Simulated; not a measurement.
# CH7NSiTe: results and run times by method

CH7NSiTe (SMILES C[Te][SiH2]N) has 11 atoms, and is taken here as neutral and with spin multiplicity 1. A run at the CCSD(T)/def2-TZVPP level (252 basis functions) took 3.8 min, on 4 threads of an Arm Neoverse V2.

Neighbour distances include: Si–Te 2.48 Å, C–Te 2.15 Å, Si–N 1.71 Å, Si–H 1.49 Å. Single points, computed with an electronic-structure code. Settings: core potential. Each run used 4 threads of an Arm Neoverse V2.

| Method | Basis | Energy (hartree) | Correlation energy (hartree) | HOMO–LUMO gap (eV) | Dipole (D) | Wall time | Notes |
| --- | --- | --- | --- | --- | --- | --- | --- |
| BLYP-D4 | def2-TZVPP (252 functions) | −654.59698 | – | 3.70 | – | 2.2 s |  |
| revPBE-D4 | def2-TZVPP (252 functions) | −654.66163 | – | 3.80 | – | 2.1 s |  |
| B97M-V | def2-TZVPP (252 functions) | −654.58948 | – | 4.17 | – | 11 s |  |
| r²SCAN-D4 | def2-TZVPP (252 functions) | −654.70699 | – | 4.23 | 2.20 | 5.5 s | also forces |
| HSE06-D4 | def2-TZVPP (252 functions) | −654.45025 | – | 4.83 | – | 3.6 s |  |
| LC-ωPBE | def2-TZVPP (252 functions) | −654.57108 | – | 10.18 | – | 2.9 s |  |
| PBE0-D4 | def2-TZVPP (252 functions) | −654.46477 | – | 5.59 | – | 3.2 s |  |
| B2PLYP | def2-TZVPP (252 functions) | −654.30078 | – | – | – | 6.5 s | 11 frozen orbitals |
| MP2 | def2-QZVPP (476 functions) | −653.62838 | −1.18656 | – | – | 23 s | 11 frozen orbitals |
| RPA@PBE | def2-TZVPP (252 functions) | −653.86682 | −1.49107 | – | – | 7.0 s | 11 frozen orbitals |
| CCSD(T) | def2-TZVPP (252 functions) | −653.46088 | −1.03499 | – | – | 3.8 min | 11 frozen orbitals |

With matching settings and hardware, B2PLYP/def2-TZVPP took about 2.9 times as long as BLYP-D4/def2-TZVPP, RPA@PBE/def2-TZVPP about 3.1 times and CCSD(T)/def2-TZVPP about 100 times. No ratio to BLYP-D4/def2-TZVPP is drawn for r²SCAN-D4/def2-TZVPP or MP2/def2-QZVPP, since the runs differ in settings.

The CCSD(T)/def2-TZVPP run was launched with `dft run in.yaml --threads 4 --pin off --events-out ev --progress --plain --max-ram 10444MiB`.

Times are wall-clock times, each measured once on a host shared with other jobs, which makes it rough. The program was a development build of December 2026, and later builds may differ in speed. Unless noted, its times include a search for a lower state from other starts. The results hold for the settings shown, and need not be converged.
